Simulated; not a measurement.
# How long does CCSD(T) take for SiNH3Te?

SiNH3Te has 6 atoms, and is taken here as neutral and with spin multiplicity 1. A run at the CCSD(T)/def2-TZVPP level (165 basis functions) took 50 s, on 2 threads of an Arm Neoverse V2. Every run below took under a minute.

Neighbour distances include: N–Te 2.04 Å, Si–N 1.71 Å, Te–H 1.66 Å, Si–H 1.53 Å. Single points, run with an electronic-structure code. Settings: def2-TZVPP (165 functions); core potential. Hardware for each run: 2 threads of an Arm Neoverse V2.
- PBE-D4: 1.7 s; energy −613.85168 hartree
- r²SCAN-D4: 3.7 s; energy −614.11110 hartree
- B3LYP-D4: 2.6 s; energy −614.19143 hartree
- PBE0-D4: 2.5 s; energy −613.89350 hartree, HOMO–LUMO gap 4.31 eV
- ωB97M-V: 9.5 s; energy −613.99822 hartree
- CCSD(T) (10 frozen orbitals): 50 s; energy −612.93523 hartree, correlation energy −0.81091 hartree

At the same numerical settings on the same kind of machine, r²SCAN-D4 took about 2.2 times as long as PBE-D4, ωB97M-V about 5.6 times and CCSD(T) about 29 times.

The CCSD(T) run was launched with `dft run in.yaml --threads 2 --pin off --events-out ev --progress --plain --max-ram 4352MiB`.

Times are wall-clock times, each measured once on a host shared with other jobs, which makes it rough. The program was a development build of December 2026, and later builds may differ in speed. Unless noted, its times include a search for a lower state from other starts. The results hold for the settings shown, and need not be converged.
